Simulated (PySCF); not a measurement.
# Timings for C5H5F3O2: WP04 and PBE0

C5H5F3O2 (SMILES C=CCOC(=O)C(F)(F)F) has 15 atoms, and is taken here as neutral and with spin multiplicity 1. A run at the PBE0/def2-SVPD level (255 basis functions) took 31 s in PySCF, on 1 thread of an Intel Xeon. Every run below took under a minute.

Neighbour distances: C–F 1.32 to 1.33 Å, C–O 1.19 to 1.42 Å, C–C 1.33 to 1.54 Å, C–H 1.09 to 1.10 Å. NMR calculation, computed with PySCF 2.14.0 (with in-house routines). Settings: pcSseg-1 (195 functions); density fitting; continuum solvent, chloroform. WP04 took 36 s on 1 thread of an Intel Xeon. Result: mean C shielding 49.4 ppm, mean H shielding 26.21 ppm, HOMO–LUMO gap 5.44 eV.

The geometry is the same as above. Single point, run with PySCF 2.14.0 (with in-house routines). Settings: def2-SVPD (255 functions); density fitting; continuum solvent, chloroform. PBE0 took 31 s on 1 thread of an Intel Xeon. Result: energy −642.39695 hartree, HOMO–LUMO gap 6.74 eV, dipole 3.40 D.

Each time is the wall time of a single run on a shared host, where other jobs can slow it. The results hold for the settings shown, and need not be converged.
